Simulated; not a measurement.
The cost of calculations on LiSi128

The system is a supercell of composition LiSi128 with a charge of +1 per cell. A run at the HSE06 level (129 atoms, 1×1×1 shifted k mesh) finished in 56 s, on one NVIDIA GB200 GPU and 8 threads of an Arm Neoverse V2. Every run below took under a minute.

Cell: 129 atoms, edges of 15.366 Å, angles of 60°, 19.89 Å³ per atom. Single points with forces, populations and analysis of states, run with an electronic-structure code. Settings: a 1×1×1 shifted k mesh; no spin polarisation; symmetry off. Hardware for each run: one NVIDIA GB200 GPU and 8 threads of an Arm Neoverse V2.

Method  Basis        Gap (eV)  Largest force (eV/Å)  Wall time
r²SCAN  PAW, 500 eV  1.01      0.037                 8.8 s
HSE06   PAW, 420 eV  1.42      0.048                 56 s

No cost ratio is given, since the runs differ in settings.

The HSE06 run was launched with:
    dft run in.yaml --threads 8 --pin off --max-ram 118750MiB --runs-dir r --events-out ev --progress --plain --backend cuda --devices 0, --max-vram 170GiB

Times are wall-clock times, each measured once on a host shared with other jobs, which makes it rough. Other jobs may have used the GPU too. The program was a development build of December 2026, and later builds may differ in speed. Gaps lie between the cell's highest filled and lowest empty level on the k mesh. Results belong to these settings; their convergence is not shown here.
